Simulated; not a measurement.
# What BLYP and CCSD(T) cost for CH8AlBSn

CH8AlBSn (SMILES C[BH][SnH2][AlH2]) has 12 atoms, and is taken here as neutral and with spin multiplicity 1. A run at the CCSD(T)/def2-TZVPP level (266 basis functions) needed 3.9 min, on 4 threads of an Arm Neoverse V1. Every run below took under five minutes.

Neighbour distances include: Al–Sn 2.66 Å, B–Sn 2.25 Å, B–C 1.55 Å, Sn–H 1.71 to 1.72 Å. Single points, run with an electronic-structure code. Hardware for each run: 4 threads of an Arm Neoverse V1.

| Method | Basis | Energy (hartree) | Correlation energy (hartree) | HOMO–LUMO gap (eV) | Dipole (D) | Wall time | Notes |
| --- | --- | --- | --- | --- | --- | --- | --- |
| BLYP-D4 | def2-TZVPP (266 functions) | −524.39318 | – | 2.87 | – | 2.6 s | core potential |
| revPBE-D4 | def2-TZVPP (266 functions) | −524.47330 | – | 2.91 | – | 2.4 s | core potential |
| B97M-V | def2-TZVPP (266 functions) | −524.44299 | – | 3.24 | – | 11 s | core potential |
| r²SCAN-D4 | def2-TZVPP (266 functions) | −524.48634 | – | 3.31 | 1.38 | 5.5 s | core potential; also forces |
| HF | x2c-TZVPPall (276 functions) | −6483.47383 | – | – | – | 3.7 s |  |
| CAM-B3LYP-D4 | def2-TZVPP (266 functions) | −524.42826 | – | 6.76 | – | 4.2 s | core potential |
| HSE06-D4 | def2-TZVPP (266 functions) | −524.27132 | – | 3.85 | – | 3.9 s | core potential |
| PBE0-D4 | def2-TZVPP (266 functions) | −524.28490 | – | 4.61 | – | 3.6 s | core potential |
| B2PLYP | def2-TZVPP (266 functions) | −524.07723 | – | – | – | 7.0 s | 11 frozen orbitals; core potential |
| MP2 | def2-QZVPP (506 functions) | −523.41011 | −0.93160 | – | – | 27 s | 11 frozen orbitals; core potential |
| RPA@PBE | def2-TZVPP (266 functions) | −523.59326 | −1.18223 | – | – | 7.5 s | 11 frozen orbitals; core potential |
| CCSD(T) | def2-TZVPP (266 functions) | −523.23561 | −0.76878 | – | – | 3.9 min | 11 frozen orbitals; core potential |

With matching settings and hardware, B2PLYP/def2-TZVPP took about 2.7 times as long as BLYP-D4/def2-TZVPP, RPA@PBE/def2-TZVPP about 2.9 times and CCSD(T)/def2-TZVPP about 91 times. No ratio to BLYP-D4/def2-TZVPP is drawn for r²SCAN-D4/def2-TZVPP or MP2/def2-QZVPP, since the runs differ in settings.

The CCSD(T)/def2-TZVPP run was launched with `dft run in.yaml --threads 4 --pin off --events-out ev --progress --plain --max-ram 10444MiB`.

Each time is the wall time of a single run on a host shared with other jobs, which makes it rough. The times of the program are those of a development build of December 2026. Unless noted, its times include a search for a lower state from other starts. Results belong to these settings; their convergence is not shown here.
